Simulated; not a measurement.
# The cost of calculations on Y13In3O24

The system is a periodic cell of composition Y13In3O24. A run at the HSE06 level (80 atoms, 1×1×1 shifted k mesh) finished in 90 s, on one NVIDIA H100 GPU and 2 threads of an AMD EPYC 7R13 (Zen 3).

Cell: 80 atoms, space group P1, edges of 10.471 Å, angles of 90°, 14.35 Å³ per atom. Single points with forces, populations and analysis of states, computed with an electronic-structure code. Settings: plane waves to 420 eV with PAW; a 1×1×1 shifted k mesh; no spin polarisation; symmetry off. Each run used one NVIDIA H100 GPU and 2 threads of an AMD EPYC 7R13 (Zen 3).

| Method | Gap (eV) | Largest force (eV/Å) | Wall time | Notes |
| --- | --- | --- | --- | --- |
| PBEsol | 3.19 | 2.866 | 15 s | also stress |
| HSE06 | 4.72 | 3.070 | 90 s | also fields on a grid |

No cost ratio is given, since the runs differ in settings. From PBEsol to HSE06 the gap goes from 3.19 to 4.72 eV. The forces show that the atoms are well away from equilibrium.

The HSE06 run was launched with `dft run in.yaml --threads 2 --pin off --max-ram 30400MiB --runs-dir r --events-out ev --progress --plain --backend cuda --devices 0, --max-vram 18GiB`.

Times are wall-clock times, each measured once on a host shared with other jobs, which makes it rough. Other jobs may have used the GPU too. The program was a development build of December 2026, and later builds may differ in speed. Gaps are read on the k mesh, which can miss the band edges. Results belong to these settings; their convergence is not shown here.
